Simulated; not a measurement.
# C9H8O2S: results and run times by method

C9H8O2S (SMILES C#CCS(=O)(=O)c1ccccc1) has 20 atoms, and is taken here as neutral and with spin multiplicity 1. A run at the CCSD(T)/def2-TZVPP level (495 basis functions) needed 81 s, on one NVIDIA H100 GPU and 4 threads of an AMD EPYC 7R13 (Zen 3).

Neighbour distances: S–O 1.43 to 1.44 Å, C–S 1.76 to 1.81 Å, C–C 1.20 to 1.44 Å, C–H 1.06 to 1.09 Å. Single points, computed with an electronic-structure code. Hardware for each run: one NVIDIA H100 GPU and 4 threads of an AMD EPYC 7R13 (Zen 3).

| Method | Basis | Energy (hartree) | Correlation energy (hartree) | HOMO–LUMO gap (eV) | Dipole (D) | Wall time | Notes |
| --- | --- | --- | --- | --- | --- | --- | --- |
| LDA | def2-TZVPP (495 functions) | −890.91590 | – | 4.36 | – | 2.3 s |  |
| revPBE-D4 | def2-TZVPP (495 functions) | −896.39040 | – | 4.42 | – | 2.8 s |  |
| B97M-V | def2-TZVPP (495 functions) | −896.41097 | – | 4.91 | – | 3.6 s |  |
| r²SCAN-D4 | def2-TZVPP (495 functions) | −896.24277 | – | 4.79 | 4.61 | 3.1 s | also forces |
| HSE06-D4 | def2-TZVPP (495 functions) | −895.80030 | – | 5.70 | – | 2.8 s |  |
| PBE0-D4 | def2-TZVPP (495 functions) | −895.83499 | – | 6.47 | – | 2.4 s |  |
| r²SCAN0-D4 | def2-TZVPP (495 functions) | −896.16967 | – | 6.69 | – | 2.9 s |  |
| PBE-QIDH | def2-TZVPP (495 functions) | −895.65020 | – | – | – | 6.5 s | 16 frozen orbitals |
| MP2 | def2-QZVPP (937 functions) | −895.07589 | −2.21185 | – | – | 7.5 s | 16 frozen orbitals |
| RPA@PBE | def2-TZVPP (495 functions) | −895.91560 | −3.21525 | – | – | 6.0 s | 16 frozen orbitals |
| CCSD(T) | def2-TZVPP (495 functions) | −895.03028 | −2.20080 | – | – | 81 s | 16 frozen orbitals |

No ratio to LDA/def2-TZVPP is drawn for the higher levels, because of different settings or a GPU on a shared host.

The CCSD(T)/def2-TZVPP run was launched with `dft run in.yaml --threads 4 --pin off --events-out ev --progress --plain --max-ram 41984MiB --backend cuda --devices 0, --max-vram 37GiB`.

Times are wall-clock times, each measured once on a host shared with other jobs, which makes it rough. Other jobs may have used the GPU too. The program was a development build of December 2026, and later builds may differ in speed. Unless noted, its times include a search for a lower state from other starts. The results hold for the settings shown, and need not be converged.
